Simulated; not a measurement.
LiPt at 3 levels of theory: results, times and hardware

The system is a crystal of composition LiPt. A run at the r²SCAN level (2 atoms, 24×24×14 k mesh) finished in 98 s, on 1 thread of an Arm Neoverse V2. Every run below took under five minutes.

Cell: 2 atoms, space group P-6m2, edges of 2.761, 2.761 and 4.223 Å, angles of 90°, 90° and 120°, 13.94 Å³ per atom. Single points with forces, stress, bands on a path, DOS, Bader charges, populations and fields on a grid, computed with an electronic-structure code. Settings: a 24×24×14 k mesh; no spin polarisation. Hardware for each run: 1 thread of an Arm Neoverse V2.

Method  Basis        Gap (eV)  Pressure (GPa)  Wall time
PBE     PAW, 420 eV  none      0.0             47 s
PBEsol  PAW, 420 eV  none      −4.8            51 s
r²SCAN  PAW, 500 eV  none      −3.0            98 s

No ratio to PBE is drawn for r²SCAN, since the runs differ in settings.

The r²SCAN run was launched with:
    dft run input.yaml --threads 1 --pin off --max-ram 2560MiB --backend cpu --events-out ev --progress --plain --runs-dir out

Each time is the wall time of a single run on a host shared with other jobs, which makes it rough. The program was a development build of December 2026, and later builds may differ in speed. The results hold for the settings shown, and need not be converged.
